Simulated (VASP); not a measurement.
# How long does r²SCAN take for Mg3Si2O9?

The system is a crystal of composition Mg3Si2O9. A run at the r²SCAN level (14 atoms, 7×7×5 k mesh) needed 87 min in VASP, with 1 MPI rank on an Intel Xeon (Emerald Rapids).

Cell: 14 atoms, space group P31m, edges of 5.333, 5.333 and 7.324 Å, angles of 90°, 90° and 120°, 12.89 Å³ per atom. Single points with forces and stress, computed with VASP 6.6.1. Settings: a 7×7×5 k mesh; no spin polarisation.

| Method | Basis | Gap (eV) | Pressure (GPa) | Largest force (eV/Å) | Wall time | Hardware | Notes |
| --- | --- | --- | --- | --- | --- | --- | --- |
| PBE | PAW (Mg, O, Si), 600 eV | none | 2.9 | 0.090 | 5.4 min | 1 MPI rank, Intel Xeon | also fields on a grid |
| r²SCAN | PAW (Mg_sv, O, Si), 750 eV | none | −1.1 | 0.350 | 87 min | 1 MPI rank, Intel Xeon (Emerald Rapids) | also field gradients |

No ratio is drawn from the two times, since the runs differ in hardware and settings. The time of r²SCAN includes a first step with PBE, which took 14 min.

Each step of the r²SCAN run was launched with `mpirun -np 1 vasp_std > vasp.out`.

Times are wall-clock times, each measured once on a host shared with other jobs, which makes it rough. The results hold for the settings shown, and need not be converged.
